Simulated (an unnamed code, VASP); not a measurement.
# What r²SCAN cost for CaSiI6

The system is a periodic cell of composition CaSiI6. A relaxation of cell and atoms at the r²SCAN+rVV10 level (8 atoms, 4×4×4 k mesh) needed 86 min in VASP, with 1 MPI rank on an Intel Xeon.

Starting cell: 8 atoms, edges of 8.106 Å, angles of 120°, 120° and 90°, 47.10 Å³ per atom. Relaxation of cell and atoms, computed with VASP 6.6.1. Settings: plane waves to 550 eV with PAW (Ca_sv, I, Si); a 4×4×4 k mesh; no spin polarisation. r²SCAN+rVV10 took 86 min with 1 MPI rank on an Intel Xeon. Result: relaxed volume 47.87 Å³/atom, no gap.

The time of r²SCAN+rVV10 includes a first relaxation with PBE, which took 11 min.

Starting cell: 8 atoms, space group I4/mmm, edges of 8.059 Å, angles of 121.8°, 121.8° and 87°, 44.96 Å³ per atom. Relaxation of cell and atoms, run with the unnamed code. Further output: fields on a grid. Settings: plane waves to 420 eV with PAW; a 4×4×4 k mesh; no spin polarisation; PBEsol. Result: relaxed volume 47.10 Å³/atom, no gap.

Each step of the r²SCAN+rVV10 run was launched with `mpirun -np 1 vasp_std > vasp.out`.

Times are wall-clock times, each measured once on a host shared with other jobs, which makes it rough. Results belong to these settings; their convergence is not shown here.
